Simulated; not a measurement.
# How long does r²SCAN take for Nb2SnSe?

The system is a crystal of composition Nb2SnSe. A run at the r²SCAN level (4 atoms, 12×12×6 k mesh) took 67 s, on 1 thread of an Intel Xeon at 2.5 GHz (Skylake/Cascade Lake).

Cell: 4 atoms, space group P-6m2, edges of 3.380, 3.380 and 7.798 Å, angles of 90°, 90° and 120°, 19.29 Å³ per atom. Single points with forces and stress, run with an electronic-structure code. Settings: a 12×12×6 k mesh; no spin polarisation. Each run used 1 thread of an Intel Xeon at 2.5 GHz (Skylake/Cascade Lake).

| Method | Basis | Gap (eV) | Pressure (GPa) | Largest force (eV/Å) | Wall time | Notes |
| --- | --- | --- | --- | --- | --- | --- |
| PBE | PAW, 420 eV | none | 0.0 | 0.000 | 2.4 min | also bands on a path, DOS, Bader charges, populations and fields on a grid |
| r²SCAN | PAW, 500 eV | none | −1.4 | 0.068 | 67 s |  |

No cost ratio is given, since the runs differ in settings.

The r²SCAN run was launched with `dft run input.yaml --threads 1 --pin off --max-ram 2560MiB --backend cpu --events-out ev --progress --plain --runs-dir out`.

Each time is the wall time of a single run on a shared host, where other jobs can slow it. The program was a development build of December 2026, and later builds may differ in speed. The results hold for the settings shown, and need not be converged.
